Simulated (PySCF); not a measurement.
# The cost of calculations on C6H16P

C6H16P (SMILES CC[PH+](CC)CC) has 23 atoms, and is taken here with a charge of +1 and with spin multiplicity 1. An NMR calculation at the PBE0/pcSseg-1 level (206 basis functions) finished in 34 s in PySCF, on 1 thread of an Arm Neoverse V1. Every run below took under a minute.

Neighbour distances: C–P 1.82 Å, C–C 1.53 Å, P–H 1.38 Å, C–H 1.09 Å. NMR calculation with field gradients, run with PySCF 2.14.0 (with in-house routines). Settings: pcSseg-1 (206 functions); density fitting. PBE0 took 34 s on 1 thread of an Arm Neoverse V1. Result: mean C shielding 174.3 ppm, mean H shielding 29.67 ppm, HOMO–LUMO gap 10.35 eV.

Another geometry was used too. Neighbour distances: C–P 1.81 Å, C–C 1.52 Å, P–H 1.41 Å, C–H 1.10 Å. Single point, computed with PySCF 2.14.0 (with in-house routines). Settings: def2-TZVP (319 functions); density fitting. ωB97X-D3(BJ) took 39 s on 1 thread of an Arm Neoverse V2. Result: energy −579.69213 hartree, HOMO–LUMO gap 14.62 eV.

Each time is the wall time of a single run on a shared host, where other jobs can slow it. Results belong to these settings; their convergence is not shown here.
